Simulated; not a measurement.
# Timings for Yb2B2As3S: PBE and r²SCAN

The system is a crystal of composition Yb2B2As3S. A run at the r²SCAN level (8 atoms, 8×8×4 k mesh) finished in 2.1 min, on 1 thread of an Intel Xeon Platinum 8259CL (Cascade Lake).

Starting cell: 8 atoms, space group P-4m2, edges of 4.065, 4.065 and 8.453 Å, angles of 90°, 17.46 Å³ per atom. Relaxation of cell and atoms, run with an electronic-structure code. Settings: plane waves to 420 eV with PAW; an 8×8×4 k mesh; no spin polarisation. PBE took 3.7 min on 1 thread of an Intel Xeon Platinum 8259CL (Cascade Lake). Result: relaxed volume 17.50 Å³/atom, no gap.

Another cell: 8 atoms, space group P-4m2, edges of 4.069, 4.069 and 8.458 Å, angles of 90°, 17.50 Å³ per atom. Single point with forces and stress, computed with an electronic-structure code. Settings: plane waves to 500 eV with PAW; an 8×8×4 k mesh; no spin polarisation. r²SCAN took 2.1 min on 1 thread of an Intel Xeon Platinum 8259CL (Cascade Lake). Result: no gap, pressure −1.2 GPa, largest force 0.134 eV/Å.

The r²SCAN run was launched with `dft run input.yaml --threads 1 --pin off --max-ram 2560MiB --backend cpu --events-out ev --progress --plain --runs-dir out`.

Each time is the wall time of a single run on a shared host, where other jobs can slow it. The times of the program are those of a development build of December 2026. Results belong to these settings; their convergence is not shown here.
